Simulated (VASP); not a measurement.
# Timings for TaFe2Al: PBE and r²SCAN

The system is a crystal of composition TaFe2Al. A relaxation of cell and atoms at the r²SCAN level (4 atoms, 10×10×10 k mesh) took 7.5 min in VASP, with 1 MPI rank on an Intel Xeon Gold 6455B (Sapphire Rapids). Every run below took under ten minutes.

Starting cell: 4 atoms, space group Fm-3m, edges of 4.180 Å, angles of 60°, 12.91 Å³ per atom. Relaxations of cell and atoms, run with VASP 6.6.1. Settings: a 10×10×10 k mesh; no spin polarisation.
- PBE (plane waves to 600 eV with PAW (Al, Fe, Ta_pv)): 2.2 min with 1 MPI rank on an AMD EPYC 7R13 (Zen 3); relaxed volume 12.88 Å³/atom
- r²SCAN (plane waves to 660 eV with PAW (Al, Fe, Ta_pv)): 7.5 min with 1 MPI rank on an Intel Xeon Gold 6455B (Sapphire Rapids); relaxed volume 12.62 Å³/atom, gap 0.71 eV

No cost ratio is given, since the runs differ in hardware and settings. The time of r²SCAN includes a first relaxation with PBE, which took 87 s.

Each step of the r²SCAN run was launched with `mpirun -np 1 vasp_std > vasp.out`.

Times are wall-clock times, each measured once on a host shared with other jobs, which makes it rough. Gaps are read on the k mesh, which can miss the band edges. Results belong to these settings; their convergence is not shown here.
